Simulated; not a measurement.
# C5H7BrO2 at 3 levels of theory: results, times and hardware

C5H7BrO2 (SMILES CC1(CBr)COC1=O) has 15 atoms, and is taken here as neutral and with spin multiplicity 1. A run at the CCSD(T)/def2-SVP level (165 basis functions) finished in 95 s, on 4 threads of an Arm Neoverse V1.

Neighbour distances: C–Br 1.97 Å, C–O 1.19 to 1.46 Å, C–C 1.52 to 1.55 Å, C–H 1.10 Å. Single points, run with an electronic-structure code. Each run used 4 threads of an Arm Neoverse V1.

| Method | Basis | Energy (hartree) | Correlation energy (hartree) | Wall time | Notes |
| --- | --- | --- | --- | --- | --- |
| MP2 | def2-TZVPP (363 functions) | −2917.24838 | −1.56706 | 15 s | 16 frozen orbitals |
| CCSD(T) | def2-SVP (165 functions) | −2916.33515 | −1.36702 | 95 s | 16 frozen orbitals |

No cost ratio is given, since the runs differ in settings.

Another geometry was used too. Neighbour distances: C–Br 1.95 Å, C–O 1.19 to 1.44 Å, C–C 1.52 to 1.54 Å, C–H 1.09 Å. Single point, computed with an electronic-structure code. Settings: def2-SVP (165 functions); no search from other starts. r²SCAN-D4 took 2.8 s on 4 threads of an Arm Neoverse V1. Result: energy −2918.57847 hartree.

The CCSD(T)/def2-SVP run was launched with `dft run input.yaml --threads 4 --pin off --max-ram 7830MiB --events-out events.jsonl --progress --plain --runs-dir runs`.

Each time is the wall time of a single run on a shared host, where other jobs can slow it. The times of the program are those of a development build of December 2026. Unless noted, its times include a search for a lower state from other starts. Results belong to these settings; their convergence is not shown here.
